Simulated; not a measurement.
# How long does CCSDT(Q) take for GeSiO?

GeSiO has 3 atoms, and is taken here as neutral and with spin multiplicity 1. A run at the CCSDT(Q)/cc-pVTZ level (107 basis functions) finished in 19 s, on one NVIDIA H100 GPU and 2 threads of an AMD EPYC 7R13 (Zen 3). Every run below took under a minute.

Neighbour distances: Ge–Si 2.31 Å, Ge–O 1.63 Å. Single points, run with an electronic-structure code. Settings: cc-pVTZ (107 functions).

| Method | Energy (hartree) | Correlation energy (hartree) | Wall time | Hardware | Notes |
| --- | --- | --- | --- | --- | --- |
| PBE | −2441.18672 | – | 15 s | 1 thread, AMD EPYC 7R13 (Zen 3) | unrestricted |
| B97M-V | −2441.22216 | – | 51 s | 1 thread, AMD EPYC 7R13 (Zen 3) | unrestricted |
| r²SCAN | −2441.64516 | – | 25 s | 1 thread, AMD EPYC 7R13 (Zen 3) | unrestricted |
| HF | −2439.14567 | – | 15 s | 1 thread, AMD EPYC 7R13 (Zen 3) | unrestricted |
| B3LYP | −2441.77435 | – | 16 s | 1 thread, AMD EPYC 7R13 (Zen 3) | unrestricted |
| PBE0 | −2441.24529 | – | 16 s | 1 thread, AMD EPYC 7R13 (Zen 3) | unrestricted |
| ωB97M-V | −2441.55098 | – | 43 s | 1 thread, AMD EPYC 7R13 (Zen 3) | unrestricted |
| B2PLYP | −2441.13847 | – | 24 s | 1 thread, AMD EPYC 7R13 (Zen 3) | 20 frozen orbitals; unrestricted |
| RPA@PBE | −2439.78381 | −0.69555 | 24 s | 1 thread, AMD EPYC 7R13 (Zen 3) | 20 frozen orbitals; unrestricted |
| CCSD(T) | −2439.58517 | −0.47656 | 13 s | 1 thread, AMD EPYC 7R13 (Zen 3) | 20 frozen orbitals |
| CCSDT(Q) | −2439.59350 | −0.48488 | 19 s | 1 × NVIDIA H100 + 2 threads, AMD EPYC 7R13 (Zen 3) | 20 frozen orbitals |

No ratio to PBE is drawn for the higher levels, because of different hardware or settings or searches for a lower state. ⟨S²⟩ of the unrestricted determinant reaches 1.03, against 0.00 for a pure spin state. CCSDT(Q) lies 8.33 millihartree below CCSD(T).

The CCSDT(Q) run was launched with `dft run in.yaml --threads 2 --pin off --events-out ev --progress --plain --max-ram 16896MiB --backend cuda --devices 0, --max-vram 18GiB`.

Times are wall-clock times, each measured once on a shared host, where other jobs can slow it. Other jobs may have used the GPU too. The program was a development build of December 2026, and later builds may differ in speed. Unless noted, its times include a search for a lower state from other starts. The results hold for the settings shown, and need not be converged.
